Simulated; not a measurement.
# Timings for C4H8BFS: LDA and PBE0

C4H8BFS (SMILES BC=C(C)SCF) has 15 atoms, and is taken here as neutral and with spin multiplicity 1. A geometry optimisation at the PBE0-D4/6-31G level (83 basis functions) needed 2.0 min, on 1 thread of an Intel Xeon 6975P-C (Granite Rapids). Every run below took under five minutes.

Neighbour distances at the start include: C–S 1.79 to 1.83 Å, C–F 1.37 Å, C–C 1.33 to 1.59 Å, B–C 1.59 Å. Geometry optimisations, computed with an electronic-structure code.
- LDA (6-31G*, 125 functions): 40 s on 2 threads of an AMD EPYC 7B13 (Zen 3); energy −676.28268 hartree, dipole 3.31 D
- PBE0-D4 (6-31G, 83 functions): 2.0 min on 1 thread of an Intel Xeon 6975P-C (Granite Rapids); energy −679.51013 hartree, dipole 2.80 D

No ratio is drawn from the two times, since the runs differ in hardware and settings.

The PBE0-D4/6-31G run was launched with `dft run input.yaml --threads 1 --pin off --max-ram 2048MiB --backend cpu --events-out ev --progress --plain --runs-dir out`.

Each time is the wall time of a single run on a host shared with other jobs, which makes it rough. The times of the program are those of a development build of December 2026. Unless noted, its times include a search for a lower state from other starts. Results belong to these settings; their convergence is not shown here.
